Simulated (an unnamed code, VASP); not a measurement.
Al32HO48 at 3 levels of theory: results, times and hardware

The system is a supercell of composition Al32HO48 with a charge of +1 per cell. A run at the HSE06 level (81 atoms, 1×1×1 k mesh) finished in 30 s in the unnamed code, on 8 threads of an Intel Xeon Platinum 8375C (Ice Lake).

Cell: 81 atoms, edges of 10.361 Å, angles of 55.3°, 8.65 Å³ per atom. Single points with forces, computed with the unnamed code. Settings: no spin polarisation. Each one ran with 8 threads of an Intel Xeon Platinum 8375C (Ice Lake).

Method  Basis                         k mesh         Gap (eV)  Largest force (eV/Å)  Wall time
PBE     PAW (an earlier set), 420 eV  1×1×1 shifted  6.13      0.024                 4.1 s
r²SCAN  PAW (an earlier set), 500 eV  1×1×1          6.67      0.435                 4.3 s
HSE06   PAW (an earlier set), 420 eV  1×1×1          7.65      0.584                 30 s

No ratio to PBE is drawn for r²SCAN or HSE06, since the runs differ in settings.

The cell is the same as above. Single points with forces and stress, computed with VASP 6.6.1. Settings: plane waves to 520 eV with PAW (Al, H, O); a 1×1×1 k mesh; no spin polarisation.

Method  Largest force (eV/Å)  Hardware                                              Notes
PBE     0.104                 1 MPI rank, AMD EPYC (Zen 5)
HSE06   0.474                 1 × NVIDIA H100 + 4 MPI ranks, AMD EPYC 7R13 (Zen 3)  PRECFOCK = Fast

The HSE06 (unnamed code) run was launched with:
    dft run input.yaml --threads 8 --pin off --max-ram 19783MiB --backend cpu --events-out ev --progress --plain --runs-dir out

Times are wall-clock times, each measured once on a shared host, where other jobs can slow it. The unnamed code was a development build of December 2026, and later builds may differ in speed. Gaps lie between the cell's highest filled and lowest empty level on the k mesh. The 1×1×1 mesh is coarse, and a denser one would cost more. Results belong to these settings; their convergence is not shown here.
